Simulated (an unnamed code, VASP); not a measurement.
# SrLaF5 at 2 levels of theory: results, times and hardware

The system is a crystal of composition SrLaF5. A relaxation of cell and atoms at the r²SCAN+rVV10 level (7 atoms, 6×6×4 k mesh) needed 15 min in VASP, with 1 MPI rank on an Intel Xeon.

Starting cell: 7 atoms, space group P4/mmm, edges of 3.921, 3.921 and 6.160 Å, angles of 90°, 13.53 Å³ per atom. Relaxation of cell and atoms, computed with VASP 6.6.1. Settings: plane waves to 600 eV with PAW (F, La, Sr_sv); a 6×6×4 k mesh; no spin polarisation. r²SCAN+rVV10 took 15 min with 1 MPI rank on an Intel Xeon. Result: relaxed volume 13.63 Å³/atom, gap 5.56 eV.

The time of r²SCAN+rVV10 includes a first step with PBE, which took 82 s.

Starting cell: 7 atoms, space group P4/mmm, edges of 4.096, 4.096 and 7.251 Å, angles of 90°, 17.38 Å³ per atom. Relaxation of cell and atoms, computed with the unnamed code. Further output: fields on a grid. Settings: plane waves to 420 eV with PAW; a 6×6×4 k mesh; no spin polarisation; PBEsol. Result: relaxed volume 14.13 Å³/atom, gap 5.41 eV.

Each step of the r²SCAN+rVV10 run was launched with `mpirun -np 1 vasp_std > vasp.out`.

Times are wall-clock times, each measured once on a shared host, where other jobs can slow it. The unnamed code was a development build of December 2026. Gaps are read on the k mesh, which can miss the band edges. The results hold for the settings shown, and need not be converged.
